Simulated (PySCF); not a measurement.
# C6H9OS at 2 levels of theory: results, times and hardware

C6H9OS (SMILES C=C([S-])CC=COC) has 17 atoms, and is taken here with a charge of −1 and with spin multiplicity 1. A TDDFT calculation at the PBE0/def2-SVPD level (242 basis functions) finished in 49 s in PySCF, on 1 thread of an Arm Neoverse V1.

Neighbour distances: C–S 1.71 Å, C–O 1.38 to 1.40 Å, C–C 1.32 to 1.52 Å, C–H 1.08 to 1.10 Å. TDDFT calculations with polarisability, computed with PySCF 2.14.0 (with in-house routines). Settings: density fitting. Each one ran with 1 thread of an Arm Neoverse V1.

| Method | Basis | Lowest singlet excitation (eV) | HOMO–LUMO gap (eV) | Wall time | Notes |
| --- | --- | --- | --- | --- | --- |
| PBE | pcSseg-1 (188 functions) | 2.82 | 2.71 | 38 s | 6 singlets and 2 triplets; Tamm–Dancoff |
| PBE0 | def2-SVPD (242 functions) | 3.30 | 3.91 | 49 s | 6 singlets and 2 triplets; also fields on a grid |

No cost ratio is given, since the runs differ in settings.

Each time is the wall time of a single run on a host shared with other jobs, which makes it rough. Results belong to these settings; their convergence is not shown here.
